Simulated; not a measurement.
# C2H3BFNO: results and run times by method

C2H3BFNO (SMILES FCN=C1BO1) has 9 atoms, and is taken here as neutral and with spin multiplicity 3, which need not be its ground state. A run at the B2GP-PLYP/def2-SVPD level (150 basis functions) finished in 6.5 s, on 4 threads of an AMD EPYC 9R45 (Zen 5). Every run below took under ten seconds.

Neighbour distances include: C–F 1.38 Å, C–O 1.46 Å, C–N 1.23 to 1.41 Å, B–O 1.35 Å. Single points with forces, run with an electronic-structure code. Each one ran with 4 threads of an AMD EPYC 9R45 (Zen 5).
- HSE06 (def2-TZVPP, 228 functions; restricted open-shell): 2.7 s; energy −332.25566 hartree, dipole 1.64 D
- B2GP-PLYP (def2-SVPD, 150 functions; 6 frozen orbitals; unrestricted): 6.5 s; energy −331.88838 hartree

No cost ratio is given, since the runs differ in settings.

The B2GP-PLYP/def2-SVPD run was launched with `dft run in.yaml --threads 4 --pin off --events-out ev --progress --plain --max-ram 10444MiB`.

Times are wall-clock times, each measured once on a host shared with other jobs, which makes it rough. The program was a development build of December 2026, and later builds may differ in speed. Unless noted, its times include a search for a lower state from other starts. Results belong to these settings; their convergence is not shown here.
